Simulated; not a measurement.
# What HF and r²SCAN cost for SnSi2HF

SnSi2HF (SMILES F[Si]#[Si][SnH]) has 5 atoms, and is taken here as neutral and with spin multiplicity 3, which need not be its ground state. A run at the r²SCAN-D4/def2-SVP level (81 basis functions) finished in 3.3 s, on 2 threads of an Intel Xeon Platinum 8259CL (Cascade Lake).

Neighbour distances: Sn–Si 2.51 Å, Si–Si 2.24 Å, Si–F 1.67 Å, Sn–H 1.85 Å. Single points, computed with an electronic-structure code. Settings: unrestricted. Each run used 2 threads of an Intel Xeon Platinum 8259CL (Cascade Lake).

| Method | Basis | Energy (hartree) | Wall time | Notes |
| --- | --- | --- | --- | --- |
| r²SCAN-D4 | def2-SVP (81 functions) | −893.38895 | 3.3 s | no search from other starts; core potential |
| HF | STO-3G (51 functions) | −6632.97520 | 5.4 s |  |

No ratio is drawn from the two times, since the runs differ in settings. ⟨S²⟩ of the unrestricted determinant reaches 2.36, against 2.00 for a pure spin state.

The r²SCAN-D4/def2-SVP run was launched with `dft run input.yaml --threads 2 --pin off --max-ram 4350MiB --events-out events.jsonl --progress --plain --runs-dir runs`.

Times are wall-clock times, each measured once on a shared host, where other jobs can slow it. The times of the program are those of a development build of December 2026. Unless noted, its times include a search for a lower state from other starts. Results belong to these settings; their convergence is not shown here.
